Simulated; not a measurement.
# The cost of calculations on C3H9OV

C3H9OV has 14 atoms, and is taken here with a charge of +1 and with spin multiplicity 2. A run at the PBE0/def2-SVPD level (189 basis functions) needed 3.4 min, on 2 threads of an Intel Xeon at 2.5 GHz (Skylake/Cascade Lake).

Neighbour distances: V–O 1.54 Å, V–C 2.00 Å, C–H 1.10 Å. Single point, computed with an electronic-structure code. Settings: def2-SVPD (189 functions); unrestricted. PBE0 took 3.4 min on 2 threads of an Intel Xeon at 2.5 GHz (Skylake/Cascade Lake). Result: energy −1137.89748 hartree.

Another geometry was used too. Neighbour distances: V–O 1.43 Å, V–C 1.84 Å, C–H 1.01 Å. The geometry need not be a minimum. Single point with forces, run with an electronic-structure code. Settings: 6-31G* (108 functions); unrestricted. wPBEh took 21 s on 4 threads of an AMD EPYC 9R45 (Zen 5). Result: energy −1138.01256 hartree.

The PBE0/def2-SVPD run was launched with `dft run input.yaml --threads 2 --pin off --max-ram 6090MiB --events-out events.jsonl --progress --plain --runs-dir runs`.

Times are wall-clock times, each measured once on a host shared with other jobs, which makes it rough. The times of the program are those of a development build of December 2026. Unless noted, its times include a search for a lower state from other starts. Results belong to these settings; their convergence is not shown here.
